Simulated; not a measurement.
# What PBE and PBE0 cost for C16H15AuS4

C16H15AuS4 (SMILES [Au][S]CCCCc1ccc(-c2ccc(-c3cccs3)s2)s1) has 36 atoms, and is taken here as neutral and with spin multiplicity 3, which need not be its ground state. A run at the PBE0-D4/def2-TZVP level (774 basis functions) took 10 s, on one NVIDIA H100 GPU and 2 threads of an AMD EPYC 7R13 (Zen 3). Every run below took under a minute.

Neighbour distances: Au–S 2.26 Å, C–S 1.72 to 1.83 Å, C–C 1.38 to 1.54 Å, C–H 1.09 to 1.11 Å. Single points, run with an electronic-structure code. Settings: def2-TZVP (774 functions); unrestricted; no search from other starts; density fitting; core potential. Each run used one NVIDIA H100 GPU and 2 threads of an AMD EPYC 7R13 (Zen 3).
- PBE-D4 (started from an earlier run): 6.5 s; energy −2346.09177 hartree
- PBE0-D4: 10 s; energy −2346.20943 hartree

No ratio is drawn from the two times, since the runs differ in settings.

The PBE0-D4 run was launched with `dft run in.yaml --threads 2 --pin off --events-out ev --progress --plain --max-ram 32768MiB --backend cuda --devices 0, --max-vram 18GiB`.

Each time is the wall time of a single run on a host shared with other jobs, which makes it rough. Other jobs may have used the GPU too. The times of the program are those of a development build of December 2026. Results belong to these settings; their convergence is not shown here.
